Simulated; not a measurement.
# The cost of calculations on TmAg2

The system is a crystal of composition TmAg2. A run at the HSE06 level (6 atoms, 3×2×4 k mesh) needed 7.6 min, on 4 threads of an Intel Xeon Platinum 8488C (Sapphire Rapids). Every run below took under ten minutes.

Starting cell: 3 atoms, space group I4/mmm, edges of 5.235 Å, angles of 139°, 139° and 59.4°, 20.37 Å³ per atom. Relaxation of cell and atoms, run with an electronic-structure code. Settings: plane waves to 690 eV with PAW (another set); an 18×18×18 k mesh; no spin polarisation. PBE took 8.3 min on 1 thread of an Intel Xeon Platinum 8259CL (Cascade Lake). Result: relaxed volume 20.84 Å³/atom, no gap.

Another cell: 6 atoms, space group I4/mmm, edges of 9.140, 5.165 and 5.249 Å, angles of 90°, 150.5° and 90°, 20.32 Å³ per atom. Single point with forces and stress, run with an electronic-structure code. Settings: plane waves to 420 eV with PAW; a 3×2×4 k mesh; no spin polarisation. HSE06 took 7.6 min on 4 threads of an Intel Xeon Platinum 8488C (Sapphire Rapids). Result: no gap, pressure 5.7 GPa, largest force 0.153 eV/Å.

The HSE06 run was launched with `dft run input.yaml --threads 4 --pin off --max-ram 10240MiB --backend cpu --events-out ev --progress --plain --runs-dir out`.

Times are wall-clock times, each measured once on a shared host, where other jobs can slow it. The program was a development build of December 2026, and later builds may differ in speed. The 3×2×4 mesh is coarse, and a denser one would cost more. Results belong to these settings; their convergence is not shown here.
